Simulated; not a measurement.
# Timings for C2H5BrLiSi: HF and r²SCAN

C2H5BrLiSi (SMILES C[CH][SiH+][Li-][Br]) has 10 atoms, and is taken here as neutral and with spin multiplicity 2. A run at the r²SCAN-D4/def2-SVP level (112 basis functions) finished in 9.9 s, on 2 threads of an Intel Xeon at 2.5 GHz (Skylake/Cascade Lake). Every run below took under a minute.

Neighbour distances include: Li–Br 2.27 Å, Si–C 1.82 Å, Li–Si 2.57 Å, C–C 1.49 Å. Single points, run with an electronic-structure code. Settings: unrestricted. Each run used 2 threads of an Intel Xeon at 2.5 GHz (Skylake/Cascade Lake).

| Method | Basis | Energy (hartree) | Wall time | Notes |
| --- | --- | --- | --- | --- |
| r²SCAN-D4 | def2-SVP (112 functions) | −2949.82047 | 9.9 s | no search from other starts |
| HF | STO-3G (47 functions) | −2915.37061 | 2.8 s |  |

No cost ratio is given, since the runs differ in settings.

The r²SCAN-D4/def2-SVP run was launched with `dft run input.yaml --threads 2 --pin off --max-ram 4350MiB --events-out events.jsonl --progress --plain --runs-dir runs`.

Each time is the wall time of a single run on a host shared with other jobs, which makes it rough. The times of the program are those of a development build of December 2026. Unless noted, its times include a search for a lower state from other starts. Results belong to these settings; their convergence is not shown here.
